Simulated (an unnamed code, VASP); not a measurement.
# The cost of calculations on K3BAs2

The system is a crystal of composition K3BAs2. A relaxation of cell and atoms at the r²SCAN+rVV10 level (6 atoms, 10×10×10 k mesh) finished in 2.2 min in the unnamed code, on 2 threads of an AMD EPYC 9R45 (Zen 5).

Starting cell: 6 atoms, space group Immm, edges of 9.793 Å, angles of 164°, 141.5° and 41.9°, 26.78 Å³ per atom. Relaxation of cell and atoms, run with the unnamed code. Further output: fields on a grid. Settings: plane waves to 500 eV with PAW; a 10×10×10 k mesh; no spin polarisation. r²SCAN+rVV10 took 2.2 min on 2 threads of an AMD EPYC 9R45 (Zen 5). Result: relaxed volume 27.44 Å³/atom, no gap.

The cell is the same as at the start above. Single point with forces, stress and fields on a grid, computed with VASP 6.6.1. Settings: plane waves to 500 eV with PAW (As, B, K_sv); a 6×6×6 k mesh; no spin polarisation; PBEsol. Result: no gap, pressure 0.1 GPa.

The r²SCAN+rVV10 run was launched with `dft run input.yaml --threads 2 --pin off --max-ram 2211MiB --backend cpu --events-out ev --progress --plain --runs-dir out`.

Each time is the wall time of a single run on a host shared with other jobs, which makes it rough. The unnamed code was a development build of December 2026, and later builds may differ in speed. Results belong to these settings; their convergence is not shown here.
